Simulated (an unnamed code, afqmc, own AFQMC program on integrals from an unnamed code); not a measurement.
# Ge2H4: results and run times by method

Ge2H4 has 6 atoms, and is taken here as neutral and with spin multiplicity 1. A run at the CCSDT(Q)/cc-pVDZ level (74 basis functions) took 64 s in the unnamed code, on 1 thread of an Arm Neoverse V1.

Neighbour distances: Ge–Ge 2.27 Å, Ge–H 1.54 Å. The geometry need not be a minimum. Single points, run with the unnamed code.

| Method | Basis | Energy (hartree) | Correlation energy (hartree) | Wall time | Hardware | Notes |
| --- | --- | --- | --- | --- | --- | --- |
| LDA | cc-pVDZ (74 functions) | −4149.94122 | – | 1.8 s | 1 thread, Arm Neoverse V1 | unrestricted |
| PBE | cc-pVDZ (74 functions) | −4155.66083 | – | 3.2 s | 1 thread, Arm Neoverse V1 | unrestricted |
| B97M-V | cc-pVDZ (74 functions) | −4155.51624 | – | 18 s | 1 thread, Arm Neoverse V1 | unrestricted |
| r²SCAN | cc-pVDZ (74 functions) | −4156.27389 | – | 16 s | 1 thread, Arm Neoverse V1 | unrestricted |
| HF | cc-pVDZ (74 functions) | −4152.95046 | – | 5.5 s | 1 thread, Arm Neoverse V1 | unrestricted |
| HSE06 | cc-pVDZ (74 functions) | −4155.77214 | – | 6.0 s | 1 thread, Arm Neoverse V1 | unrestricted |
| PBE0 | cc-pVDZ (74 functions) | −4155.77132 | – | 6.0 s | 1 thread, Arm Neoverse V1 | unrestricted |
| ωB97M-V | cc-pVDZ (74 functions) | −4156.04579 | – | 34 s | 1 thread, Arm Neoverse V1 | unrestricted |
| B2PLYP | cc-pVDZ (74 functions) | −4155.44878 | – | 13 s | 1 thread, Arm Neoverse V1 | 28 frozen orbitals; unrestricted |
| RPA@PBE | cc-pVDZ (74 functions) | −4153.28594 | −0.38696 | 4.8 s | 1 thread, Arm Neoverse V1 | 28 frozen orbitals; unrestricted |
| SC-NEVPT2(2,2) | cc-pVDZ (74 functions) | −4153.13782 | – | 3.9 s | 1 thread, Arm Neoverse V1 | frozen core |
| CCSD(T) | cc-pVDZ (74 functions) | −4153.18029 | −0.22984 | 13 s | 1 thread, Arm Neoverse V1 | 28 frozen orbitals; unrestricted |
| CCSD(T) | def2-TZVPP (152 functions) | −4153.29318 | −0.28661 | 4.2 s | 1 × NVIDIA H100 + 1 thread, AMD EPYC 7R13 (Zen 3) | 28 frozen orbitals |
| CCSDT | STO-3G (40 functions) | −4105.89753 | −0.10466 | 4.1 s | 1 thread, Arm Neoverse V1 | 28 frozen orbitals; unrestricted; also forces |
| CCSDT(Q) | cc-pVDZ (74 functions) | −4153.18401 | −0.23354 | 64 s | 1 thread, Arm Neoverse V1 | 28 frozen orbitals; unrestricted |

No ratio to PBE/cc-pVDZ is drawn for the higher levels, because of different hardware or settings or searches for a lower state. ⟨S²⟩ of the unrestricted determinant reaches 0.72, against 0.00 for a pure spin state. CCSDT(Q)/cc-pVDZ lies 3.72 millihartree below CCSD(T)/cc-pVDZ. The T1 diagnostic reaches 0.093, so coupled cluster is less dependable here than usual.

The geometry is the same as above. Single points, computed with afqmc (an in-house AFQMC program). Settings: unrestricted; 12 correlated electrons; integrals made beforehand.

| Method | Basis | Energy (hartree) | Hardware | Notes |
| --- | --- | --- | --- | --- |
| AFQMC/HF | cc-pVDZ (74 functions) | −4153.18718 | 1 thread, Arm Neoverse V1 | phaseless, with the HF trial state; statistical error 1.49 millihartree |
| AFQMC/HF | cc-pVTZ (142 functions) | −4153.37342 | 1 × NVIDIA H100 + 2 threads, AMD EPYC 7R13 (Zen 3) | phaseless, with the HF trial state; statistical error 0.99 millihartree |

Another geometry was used too. Neighbour distances: Ge–Ge 2.51 Å, Ge–H 1.54 Å. The geometry need not be a minimum. Single points, run with the unnamed code. Hardware for each run: 1 thread of an Arm Neoverse V1.

| Method | Basis | Energy (hartree) | Correlation energy (hartree) | Wall time | Notes |
| --- | --- | --- | --- | --- | --- |
| PBE | cc-pVDZ (74 functions) | −4155.65245 | – | 3.7 s | unrestricted |
| MP2 | 6-31G (66 functions) | −4152.72616 | −0.42955 | 5.0 s | 18 frozen orbitals; no search from other starts; also forces |
| full CI | STO-3G (40 functions) | −4105.87535 | – | 3.8 s | 28 frozen orbitals; also forces |

No ratio to PBE/cc-pVDZ is drawn for MP2/6-31G or full CI/STO-3G, since the runs differ in settings.

The CCSDT(Q)/cc-pVDZ run was launched with `dft run in.yaml --threads 1 --pin off --events-out ev --progress --plain --max-ram 2393MiB`.

Each time is the wall time of a single run on a host shared with other jobs, which makes it rough. Other jobs may have used the GPU too. The times of the unnamed code are those of a development build of December 2026. Unless noted, its times include a search for a lower state from other starts. Results belong to these settings; their convergence is not shown here.
